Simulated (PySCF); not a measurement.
# Timings for C6H8Cl2N3O4P: PBE, B3LYP and more

C6H8Cl2N3O4P (SMILES COP(=O)(COc1nc(Cl)nc(Cl)n1)OC) has 24 atoms, and is taken here as neutral and with spin multiplicity 1. An NMR calculation at the B3LYP/pcSseg-1 level (333 basis functions) took 4.2 min in PySCF, on 1 thread of an Intel Xeon Platinum 8259CL (Cascade Lake). Every run below took under ten minutes.

Neighbour distances include: P–O 1.46 to 1.61 Å, C–Cl 1.68 Å, C–P 1.85 Å, C–O 1.31 to 1.42 Å. NMR calculations, computed with PySCF 2.14.0 (with in-house routines). Settings: pcSseg-1 (333 functions); density fitting. Hardware for each run: 1 thread of an Intel Xeon Platinum 8259CL (Cascade Lake).

| Method | Mean C shielding (ppm) | Mean H shielding (ppm) | HOMO–LUMO gap (eV) | Wall time |
| --- | --- | --- | --- | --- |
| PBE | 64.2 | 27.34 | 4.13 | 7.7 min |
| B3LYP | 61.5 | 27.57 | 6.03 | 4.2 min |
| PBE0 | 67.9 | 27.48 | 6.47 | 5.0 min |

No ratio to PBE is drawn for B3LYP or PBE0, because of possibly different loads on the hosts. A busy host probably lengthened the runs of PBE, B3LYP and PBE0.

Each time is the wall time of a single run on a shared host, where other jobs can slow it. Results belong to these settings; their convergence is not shown here.
